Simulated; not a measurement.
# How long does r²SCAN take for C2AlSi?

C2AlSi has 4 atoms, and is taken here as neutral and with spin multiplicity 2. A run at the r²SCAN-D4/def2-SVP level (64 basis functions) took 6.6 s, on 1 thread of an Intel Xeon at 2.5 GHz (Skylake/Cascade Lake).

Neighbour distances: Al–Si 2.49 Å, Si–C 1.85 Å, Al–C 1.99 to 2.43 Å, C–C 1.27 Å. Single points, run with an electronic-structure code. Settings: unrestricted. Each run used 1 thread of an Intel Xeon at 2.5 GHz (Skylake/Cascade Lake).

| Method | Basis | Energy (hartree) | Wall time | Notes |
| --- | --- | --- | --- | --- |
| r²SCAN-D4 | def2-SVP (64 functions) | −607.63497 | 6.6 s | no search from other starts |
| HF | STO-3G (28 functions) | −599.20138 | 2.9 s |  |

No cost ratio is given, since the runs differ in settings. ⟨S²⟩ of the unrestricted determinant reaches 1.46, against 0.75 for a pure spin state.

The r²SCAN-D4/def2-SVP run was launched with `dft run input.yaml --threads 1 --pin off --max-ram 2610MiB --events-out events.jsonl --progress --plain --runs-dir runs`.

Each time is the wall time of a single run on a host shared with other jobs, which makes it rough. The times of the program are those of a development build of December 2026. Unless noted, its times include a search for a lower state from other starts. The results hold for the settings shown, and need not be converged.
